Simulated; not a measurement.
# How long does PBE-QIDH take for C4H7N?

C4H7N has 12 atoms, and is taken here with a charge of −1 and with spin multiplicity 2. A run at the PBE-QIDH/def2-SVPD level (156 basis functions) needed 11 s, on 4 threads of an Arm Neoverse V1.

Neighbour distances: C–N 1.36 Å, C–C 1.29 to 1.51 Å, N–H 1.01 Å, C–H 1.09 to 1.10 Å. Single points, computed with an electronic-structure code. Settings: def2-SVPD (156 functions); unrestricted. Hardware for each run: 4 threads of an Arm Neoverse V1.
- ωB97M-V: 1.9 min; energy −210.98480 hartree
- PBE-QIDH (5 frozen orbitals; density fitting): 11 s; energy −210.76337 hartree

No cost ratio is given, since the runs differ in settings.

The PBE-QIDH run was launched with `dft run in.yaml --threads 4 --pin off --events-out ev --progress --plain --max-ram 10444MiB`.

Each time is the wall time of a single run on a shared host, where other jobs can slow it. The program was a development build of December 2026, and later builds may differ in speed. Unless noted, its times include a search for a lower state from other starts. Results belong to these settings; their convergence is not shown here.
